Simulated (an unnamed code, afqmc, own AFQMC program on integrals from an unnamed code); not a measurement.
# How long does CCSD(T) take for BNH5?

BNH5 has 7 atoms, and is taken here as neutral and with spin multiplicity 2. A run at the CCSD(T)/def2-QZVPP level (264 basis functions) took 14 s in the unnamed code, on one NVIDIA H100 GPU and 1 thread of an AMD EPYC 7R13 (Zen 3).

Neighbour distances: N–H 1.01 Å, B–H 1.17 to 1.19 Å. No bond of normal length joins NH2 and BH3, which come within 1.30 Å. The geometry need not be a minimum. Single points, computed with the unnamed code.

| Method | Basis | Energy (hartree) | Correlation energy (hartree) | Wall time | Hardware | Notes |
| --- | --- | --- | --- | --- | --- | --- |
| PBE | cc-pVDZ (53 functions) | −82.32048 | – | 1.2 s | 1 thread, AMD EPYC 7R13 (Zen 3) | unrestricted |
| r²SCAN | cc-pVDZ (53 functions) | −82.39244 | – | 2.2 s | 1 thread, AMD EPYC 7R13 (Zen 3) | unrestricted |
| HF | cc-pVDZ (53 functions) | −81.89348 | – | 0.43 s | 1 thread, AMD EPYC 7R13 (Zen 3) | unrestricted |
| B3LYP | cc-pVDZ (53 functions) | −82.45568 | – | 1.1 s | 1 thread, AMD EPYC 7R13 (Zen 3) | unrestricted |
| PBE0 | cc-pVDZ (53 functions) | −82.33700 | – | 1.1 s | 1 thread, AMD EPYC 7R13 (Zen 3) | unrestricted |
| ωB97M-V | cc-pVDZ (53 functions) | −82.38121 | – | 3.2 s | 1 thread, AMD EPYC 7R13 (Zen 3) | unrestricted |
| B2PLYP | cc-pVDZ (53 functions) | −82.34525 | – | 1.2 s | 1 thread, AMD EPYC 7R13 (Zen 3) | 2 frozen orbitals; unrestricted |
| RPA@PBE | cc-pVDZ (53 functions) | −82.35452 | −0.48395 | 2.3 s | 1 thread, AMD EPYC 7R13 (Zen 3) | 2 frozen orbitals; unrestricted |
| SC-NEVPT2(3,3) | cc-pVDZ (53 functions) | −82.15345 | – | 0.94 s | 1 thread, AMD EPYC 7R13 (Zen 3) | frozen core; restricted open-shell |
| CCSD(T) | cc-pVDZ (53 functions) | −82.19842 | −0.30494 | 2.4 s | 1 thread, AMD EPYC 7R13 (Zen 3) | 2 frozen orbitals; unrestricted |
| CCSD(T) | def2-QZVPP (264 functions) | −82.32083 | −0.39008 | 14 s | 1 × NVIDIA H100 + 1 thread, AMD EPYC 7R13 (Zen 3) | 2 frozen orbitals; unrestricted |
| CCSDT(Q) | cc-pVDZ (53 functions) | −82.19974 | −0.30626 | 8.5 s | 1 × NVIDIA H100 + 1 thread, AMD EPYC 7R13 (Zen 3) | 2 frozen orbitals; unrestricted |

No ratio to PBE/cc-pVDZ is drawn for the higher levels, because of different hardware or settings or searches for a lower state. CCSDT(Q)/cc-pVDZ lies 1.32 millihartree below CCSD(T)/cc-pVDZ.

The geometry is the same as above. Single point, computed with afqmc (an in-house AFQMC program). Settings: cc-pVDZ (53 functions); unrestricted; 13 correlated electrons; integrals made beforehand. AFQMC/CISD (phaseless, with the CISD trial state; statistical error 0.12 millihartree) result: energy −82.19953 hartree.

The CCSD(T)/def2-QZVPP run was launched with `dft run in.yaml --threads 1 --pin off --events-out ev --progress --plain --max-ram 16896MiB --backend cuda --devices 0, --max-vram 18GiB`.

Each time is the wall time of a single run on a shared host, where other jobs can slow it. Other jobs may have used the GPU too. The times of the unnamed code are those of a development build of December 2026. Unless noted, its times include a search for a lower state from other starts. The results hold for the settings shown, and need not be converged.
